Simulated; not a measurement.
# Timings for C5H7FS: HF and r²SCAN

C5H7FS (SMILES CSC1=CC(F)C1) has 14 atoms, and is taken here as neutral and with spin multiplicity 1. A run at the r²SCAN-D4/def2-SVP level (137 basis functions) needed 1.9 s, on 4 threads of an Arm Neoverse V1.

Neighbour distances: C–S 1.73 to 1.82 Å, C–F 1.38 Å, C–C 1.34 to 1.55 Å, C–H 1.07 to 1.09 Å. Single points, run with an electronic-structure code. Hardware for each run: 4 threads of an Arm Neoverse V1.
- r²SCAN-D4 (def2-SVP, 137 functions; no search from other starts): 1.9 s; energy −692.18990 hartree
- HF (STO-3G, 46 functions): 0.18 s; energy −682.26401 hartree

No cost ratio is given, since the runs differ in settings.

The r²SCAN-D4/def2-SVP run was launched with `dft run input.yaml --threads 4 --pin off --max-ram 7830MiB --events-out events.jsonl --progress --plain --runs-dir runs`.

Times are wall-clock times, each measured once on a host shared with other jobs, which makes it rough. The program was a development build of December 2026, and later builds may differ in speed. Unless noted, its times include a search for a lower state from other starts. Results belong to these settings; their convergence is not shown here.
